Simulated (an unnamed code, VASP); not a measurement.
# PtC2 at 2 levels of theory: results, times and hardware

The system is a crystal of composition PtC2. A relaxation of cell and atoms at the r²SCAN level (3 atoms, 14×14×14 k mesh) needed 25 s in the unnamed code, on 1 thread of an Arm Neoverse V1.

Starting cell: 3 atoms, space group Fm-3m, edges of 3.534 Å, angles of 60°, 10.40 Å³ per atom. Relaxation of cell and atoms, computed with the unnamed code. Settings: plane waves to 500 eV with PAW; a 14×14×14 k mesh; no spin polarisation. r²SCAN took 25 s on 1 thread of an Arm Neoverse V1. Result: relaxed volume 10.41 Å³/atom, no gap.

Another cell: 3 atoms, space group Fm-3m, edges of 3.543 Å, angles of 60°, 10.48 Å³ per atom. Single point with fields on a grid, computed with VASP 6.6.1. Settings: plane waves to 600 eV with PAW (C, Pt); a 12×12×12 k mesh; no spin polarisation; PBE. Result: no gap, pressure 0.5 GPa.

The r²SCAN run was launched with `dft run input.yaml --threads 1 --pin off --max-ram 2560MiB --backend cpu --events-out ev --progress --plain --runs-dir out`.

Each time is the wall time of a single run on a host shared with other jobs, which makes it rough. The unnamed code was a development build of December 2026, and later builds may differ in speed. Results belong to these settings; their convergence is not shown here.
